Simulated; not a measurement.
# In20AlC3P20H9: results and run times by method

The system is a slab of composition In20AlC3P20H9. A run at the HSE06-D3(BJ) level (53 atoms, 2×2×1 k mesh) took 47 s, on one NVIDIA H100 GPU and 4 threads of an AMD EPYC 7R13 (Zen 3). Every run below took under a minute.

Cell: 53 atoms, edges of 8.300, 11.738 and 23.800 Å, angles of 90°. Single points, run with an electronic-structure code. Settings: a 2×2×1 k mesh; no spin polarisation. Hardware for each run: one NVIDIA H100 GPU and 4 threads of an AMD EPYC 7R13 (Zen 3).

| Method | Basis | Gap (eV) | Largest force (eV/Å) | Wall time | Notes |
| --- | --- | --- | --- | --- | --- |
| LDA | PAW, 420 eV | 0.53 | 1.509 | 4.3 s | also forces |
| PBE | PAW, 420 eV | 0.67 | 1.404 | 6.5 s | also forces |
| r²SCAN | PAW, 500 eV | 0.92 | 1.423 | 11 s | also forces |
| HSE06-D3(BJ) | PAW, 420 eV | 1.30 | – | 47 s |  |

No ratio to PBE is drawn for r²SCAN or HSE06-D3(BJ), since the runs differ in settings. The gap is 0.63 eV wider with HSE06-D3(BJ) than with PBE. The forces show that the atoms are well away from equilibrium.

Each time is the wall time of a single run on a host shared with other jobs, which makes it rough. Other jobs may have used the GPU too. The program was a development build of December 2026, and later builds may differ in speed. Gaps lie between the cell's highest filled and lowest empty level on the k mesh. The results hold for the settings shown, and need not be converged.
